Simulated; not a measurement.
# What PBE and PBE0 cost for CoI2

CoI2 has 3 atoms, and is taken here with a charge of −1 and with spin multiplicity 5, which need not be its ground state. A run at the PBE0-D4/def2-TZVPD level (166 basis functions) needed 18 s, on 4 threads of an Arm Neoverse V1. Every run below took under a minute.

Neighbour distances: Co–I 2.40 Å. Single points, run with an electronic-structure code. Settings: def2-TZVPD (166 functions); unrestricted; no search from other starts; core potential. Each one ran with 4 threads of an Arm Neoverse V1.

| Method | Energy (hartree) | Wall time | Notes |
| --- | --- | --- | --- |
| PBE-D4 | −1978.04383 | 10 s | started from an earlier run |
| r²SCAN-D4 | −1978.51757 | 24 s | started from an earlier run |
| PBE0-D4 | −1978.09481 | 18 s |  |

No ratio to PBE-D4 is drawn for r²SCAN-D4 or PBE0-D4, because of different settings or a start from an earlier run. The highest filled level lies above zero in at least one run, where the extra charge is then held only by the finite basis.

The PBE0-D4 run was launched with `dft run in.yaml --threads 4 --pin off --events-out ev --progress --plain --max-ram 3916MiB`.

Each time is the wall time of a single run on a shared host, where other jobs can slow it. The program was a development build of December 2026, and later builds may differ in speed. The results hold for the settings shown, and need not be converged.
